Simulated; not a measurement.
# Timings for CH7NOSi2: LDA, CCSD(T) and more

CH7NOSi2 (SMILES C=N[SiH2][SiH2]O) has 12 atoms, and is taken here as neutral and with spin multiplicity 1. A run at the CCSD(T)/def2-TZVPP level (275 basis functions) finished in 3.3 min, on 4 threads of an Arm Neoverse V1. Every run below took under five minutes.

Neighbour distances include: Si–Si 2.35 Å, Si–O 1.65 Å, Si–N 1.76 Å, C–N 1.26 Å. Single points, computed with an electronic-structure code. Each one ran with 4 threads of an Arm Neoverse V1.

| Method | Basis | Energy (hartree) | Correlation energy (hartree) | HOMO–LUMO gap (eV) | Dipole (D) | Wall time | Notes |
| --- | --- | --- | --- | --- | --- | --- | --- |
| LDA | def2-TZVPP (275 functions) | −747.68872 | – | 3.61 | – | 1.5 s |  |
| BLYP-D4 | def2-TZVPP (275 functions) | −751.36179 | – | 3.80 | – | 2.4 s |  |
| B97M-V | def2-TZVPP (275 functions) | −751.21715 | – | 4.46 | – | 11 s |  |
| r²SCAN-D4 | def2-TZVPP (275 functions) | −751.25189 | – | 4.23 | 2.48 | 5.5 s | also forces |
| CAM-B3LYP-D4 | def2-TZVPP (275 functions) | −751.34684 | – | 8.82 | – | 3.8 s |  |
| HSE06-D4 | def2-TZVPP (275 functions) | −750.94052 | – | 5.43 | – | 4.0 s |  |
| PBE0-D4 | def2-TZVPP (275 functions) | −750.96299 | – | 6.22 | – | 3.6 s |  |
| PBE-QIDH | def2-TZVPP (275 functions) | −750.76043 | – | – | – | 6.5 s | 13 frozen orbitals |
| MP2 | def2-QZVPP (521 functions) | −750.18600 | −0.90933 | – | – | 27 s | 13 frozen orbitals |
| RPA@PBE | def2-TZVPP (275 functions) | −750.61034 | −1.42983 | – | – | 6.0 s | 13 frozen orbitals |
| CCSD(T) | def2-TZVPP (275 functions) | −750.18183 | −0.93149 | – | – | 3.3 min | 13 frozen orbitals |

At the same numerical settings on the same kind of machine, PBE-QIDH/def2-TZVPP took about 4.3 times as long as LDA/def2-TZVPP, RPA@PBE/def2-TZVPP about 4.0 times and CCSD(T)/def2-TZVPP about 130 times. No ratio to LDA/def2-TZVPP is drawn for r²SCAN-D4/def2-TZVPP or MP2/def2-QZVPP, since the runs differ in settings.

Times are wall-clock times, each measured once on a shared host, where other jobs can slow it. The program was a development build of December 2026, and later builds may differ in speed. Unless noted, its times include a search for a lower state from other starts. Results belong to these settings; their convergence is not shown here.
